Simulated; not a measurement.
# How long does r²SCAN take for C5H5NO2?

C5H5NO2 (SMILES C=C(C#N)CC(=O)O) has 13 atoms, and is taken here as neutral and with spin multiplicity 1. A run at the r²SCAN-D4/def2-SVP level (137 basis functions) finished in 1.9 s, on 4 threads of an Arm Neoverse V1. Every run below took under ten seconds.

Neighbour distances include: C–O 1.20 to 1.34 Å, C–N 1.15 Å, C–C 1.33 to 1.52 Å, O–H 0.97 Å. Single points, computed with an electronic-structure code. Hardware for each run: 4 threads of an Arm Neoverse V1.

| Method | Basis | Energy (hartree) | Wall time | Notes |
| --- | --- | --- | --- | --- |
| r²SCAN-D4 | def2-SVP (137 functions) | −398.20078 | 1.9 s | no search from other starts |
| HF | STO-3G (45 functions) | −391.28491 | 0.20 s |  |

No cost ratio is given, since the runs differ in settings.

The r²SCAN-D4/def2-SVP run was launched with `dft run input.yaml --threads 4 --pin off --max-ram 7830MiB --events-out events.jsonl --progress --plain --runs-dir runs`.

Times are wall-clock times, each measured once on a shared host, where other jobs can slow it. The program was a development build of December 2026, and later builds may differ in speed. Unless noted, its times include a search for a lower state from other starts. The results hold for the settings shown, and need not be converged.
